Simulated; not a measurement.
# In2Se3 at 8 levels of theory: results, times and hardware

In2Se3 has 5 atoms, and is taken here with a charge of −1 and with spin multiplicity 2. A run at the RPA@PBE/def2-TZVPD level (283 basis functions) needed 33 s, on 4 threads of an Arm Neoverse V2, building on an earlier run.

Neighbour distances: In–In 3.55 Å, In–Se 2.71 to 2.89 Å, Se–Se 2.46 Å. Single points, run with an electronic-structure code. Settings: def2-TZVPD (283 functions); unrestricted; no search from other starts; core potential; started from an earlier run. Hardware for each run: 4 threads of an Arm Neoverse V2.

| Method | Energy (hartree) | Correlation energy (hartree) | Wall time | Notes |
| --- | --- | --- | --- | --- |
| PBE-D4 | −7584.15194 | – | 17 s | also forces |
| revPBE-D4 | −7584.73044 | – | 16 s |  |
| r²SCAN-D4 | −7585.31958 | – | 31 s |  |
| HF | −7578.18665 | – | 35 s |  |
| PBE0-D4 | −7584.36371 | – | 27 s |  |
| PBE-QIDH | −7582.98799 | – | 61 s | 35 frozen orbitals |
| MP2 | −7579.56382 | −1.37717 | 42 s | 35 frozen orbitals |
| RPA@PBE | −7580.04712 | −1.95928 | 33 s | 35 frozen orbitals |

No ratio to PBE-D4 is drawn for the higher levels, since the runs differ in settings.

The RPA@PBE run was launched with `dft run in.yaml --threads 4 --pin off --events-out ev --progress --plain --max-ram 4787MiB`.

Each time is the wall time of a single run on a host shared with other jobs, which makes it rough. The program was a development build of December 2026, and later builds may differ in speed. Results belong to these settings; their convergence is not shown here.
